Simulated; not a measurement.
# What HF and r²SCAN cost for C4H2ClFN2

C4H2ClFN2 (SMILES Fc1cnnc(Cl)c1) has 10 atoms, and is taken here as neutral and with spin multiplicity 1. A run at the r²SCAN-D4/def2-SVP level (126 basis functions) needed 2.6 s, on 2 threads of an Arm Neoverse V2.

Neighbour distances include: C–Cl 1.71 Å, C–F 1.34 Å, N–N 1.29 Å, C–N 1.32 Å. Single points, run with an electronic-structure code. Each run used 2 threads of an Arm Neoverse V2.
- r²SCAN-D4 (def2-SVP, 126 functions; no search from other starts): 2.6 s; energy −822.48984 hartree
- HF (STO-3G, 46 functions): 0.24 s; energy −810.80721 hartree

No cost ratio is given, since the runs differ in settings.

The r²SCAN-D4/def2-SVP run was launched with `dft run input.yaml --threads 2 --pin off --max-ram 4350MiB --events-out events.jsonl --progress --plain --runs-dir runs`.

Each time is the wall time of a single run on a host shared with other jobs, which makes it rough. The times of the program are those of a development build of December 2026. Unless noted, its times include a search for a lower state from other starts. The results hold for the settings shown, and need not be converged.
